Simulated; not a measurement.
# Timings for AlBSnH3F2: HF and r²SCAN

AlBSnH3F2 has 8 atoms, and is taken here with a charge of +1 and with spin multiplicity 1. A run at the r²SCAN-D4/def2-SVP level (101 basis functions) needed 2.3 s, on 2 threads of an Intel Xeon Platinum 8259CL (Cascade Lake). Every run below took under ten seconds.

Neighbour distances include: B–Sn 2.54 Å, Al–F 1.63 to 1.68 Å, Al–B 2.12 Å, Sn–H 2.02 Å. Single points, computed with an electronic-structure code. Hardware for each run: 2 threads of an Intel Xeon Platinum 8259CL (Cascade Lake).
- r²SCAN-D4 (def2-SVP, 101 functions; no search from other starts; core potential): 2.3 s; energy −682.56128 hartree, HOMO–LUMO gap 2.48 eV
- HF (STO-3G, 54 functions): 0.89 s; energy −6424.31469 hartree

No ratio is drawn from the two times, since the runs differ in settings.

The r²SCAN-D4/def2-SVP run was launched with `dft run input.yaml --threads 2 --pin off --max-ram 4350MiB --events-out events.jsonl --progress --plain --runs-dir runs`.

Times are wall-clock times, each measured once on a shared host, where other jobs can slow it. The program was a development build of December 2026, and later builds may differ in speed. Unless noted, its times include a search for a lower state from other starts. Results belong to these settings; their convergence is not shown here.
